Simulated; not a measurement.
# How long does r²SCAN take for C4H3FN2O?

C4H3FN2O (SMILES N=Cc1ncc(F)o1) has 11 atoms, and is taken here as neutral and with spin multiplicity 1. A run at the r²SCAN-D4/def2-SVP level (127 basis functions) needed 4.2 s, on 2 threads of an Arm Neoverse N1.

Neighbour distances include: C–F 1.32 Å, C–O 1.34 to 1.36 Å, C–N 1.26 to 1.36 Å, C–C 1.36 to 1.45 Å. Single points, computed with an electronic-structure code. Each one ran with 2 threads of an Arm Neoverse N1.

| Method | Basis | Energy (hartree) | Wall time | Notes |
| --- | --- | --- | --- | --- |
| r²SCAN-D4 | def2-SVP (127 functions) | −438.19896 | 4.2 s | no search from other starts |
| HF | STO-3G (43 functions) | −430.66137 | 0.47 s |  |

No ratio is drawn from the two times, since the runs differ in settings.

The r²SCAN-D4/def2-SVP run was launched with `dft run input.yaml --threads 2 --pin off --max-ram 4350MiB --events-out events.jsonl --progress --plain --runs-dir runs`.

Each time is the wall time of a single run on a shared host, where other jobs can slow it. The program was a development build of December 2026, and later builds may differ in speed. Unless noted, its times include a search for a lower state from other starts. The results hold for the settings shown, and need not be converged.
